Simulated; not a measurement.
# Timings for ZrP2H6Br4: PBE, RPA@PBE and more

ZrP2H6Br4 has 13 atoms, and is taken here as neutral and with spin multiplicity 1. A run at the RPA@PBE/def2-SVP level (225 basis functions) needed 15 s, on 4 threads of an Arm Neoverse V2, building on an earlier run. Every run below took under a minute.

Neighbour distances: Zr–Br 2.52 to 2.58 Å, Zr–P 2.84 Å, P–H 1.43 Å. Single points, run with an electronic-structure code. Settings: no search from other starts; core potential. Hardware for each run: 4 threads of an Arm Neoverse V2.

| Method | Basis | Energy (hartree) | Correlation energy (hartree) | HOMO–LUMO gap (eV) | Wall time | Notes |
| --- | --- | --- | --- | --- | --- | --- |
| PBE-D4 | def2-SVP (225 functions) | −11026.99105 | – | 3.27 | 6.5 s | started from an earlier run |
| r²SCAN-D4 | def2-TZVP (342 functions) | −11030.25148 | – | 3.62 | 23 s | started from an earlier run |
| HSE06-D4 | def2-TZVP (342 functions) | −11028.88300 | – | 4.33 | 25 s | started from an earlier run |
| PBE0-D4 | def2-SVP (225 functions) | −11027.39054 | – | 5.10 | 11 s | started from an earlier run |
| PBE0-DH | def2-mTZVP (239 functions) | −11028.36219 | – | – | 55 s | 46 frozen orbitals; also forces |
| MP2 | def2-SVP (225 functions) | −11021.45792 | −1.45782 | – | 12 s | 46 frozen orbitals; started from an earlier run |
| RPA@PBE | def2-SVP (225 functions) | −11022.10221 | −2.20834 | – | 15 s | 46 frozen orbitals; started from an earlier run |

No ratio to PBE-D4/def2-SVP is drawn for the higher levels, because of different settings or a start from an earlier run.

The RPA@PBE/def2-SVP run was launched with `dft run in.yaml --threads 4 --pin off --events-out ev --progress --plain --max-ram 4787MiB`.

Times are wall-clock times, each measured once on a host shared with other jobs, which makes it rough. The times of the program are those of a development build of December 2026. Results belong to these settings; their convergence is not shown here.
